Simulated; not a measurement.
# Na2Cl2 at 10 levels of theory: results, times and hardware

Na2Cl2 has 4 atoms, and is taken here with a charge of +1 and with spin multiplicity 2. A run at the CCSD(T)/def2-TZVPP level (148 basis functions) finished in 75 s, on 4 threads of an Arm Neoverse V1, building on an earlier run. Every run below took under five minutes.

Neighbour distances: Na–Cl 2.65 Å. Single points, computed with an electronic-structure code. Settings: unrestricted; no search from other starts; started from an earlier run. Hardware for each run: 4 threads of an Arm Neoverse V1.

| Method | Basis | Energy (hartree) | Correlation energy (hartree) | Wall time | Notes |
| --- | --- | --- | --- | --- | --- |
| PBE-D4 | def2-TZVP (138 functions) | −1244.31478 | – | 2.2 s |  |
| r²SCAN-D4 | def2-TZVP (138 functions) | −1244.80673 | – | 6.0 s | also forces |
| HF | def2-TZVP (138 functions) | −1242.66162 | – | 1.4 s |  |
| BHLYP-D4 | def2-TZVP (138 functions) | −1244.90829 | – | 3.4 s |  |
| PBE0-D4 | def2-TZVP (138 functions) | −1244.41533 | – | 2.7 s |  |
| ωB97M-V | def2-TZVP (138 functions) | −1244.84110 | – | 9.0 s |  |
| PBE-QIDH | def2-TZVP (138 functions) | −1244.16870 | – | 3.8 s | 12 frozen orbitals |
| MP2 | def2-TZVP (138 functions) | −1243.36389 | −0.70224 | 1.6 s | 12 frozen orbitals |
| RPA@PBE | def2-TZVP (138 functions) | −1243.74839 | −1.11897 | 3.2 s | 12 frozen orbitals |
| CCSD(T) | def2-TZVPP (148 functions) | −1243.43634 | −0.77460 | 75 s | 12 frozen orbitals |

No ratio to PBE-D4/def2-TZVP is drawn for the higher levels, because of different settings or a start from an earlier run.

The CCSD(T)/def2-TZVPP run was launched with `dft run in.yaml --threads 4 --pin off --events-out ev --progress --plain --max-ram 3916MiB`.

Each time is the wall time of a single run on a shared host, where other jobs can slow it. The program was a development build of December 2026, and later builds may differ in speed. Results belong to these settings; their convergence is not shown here.
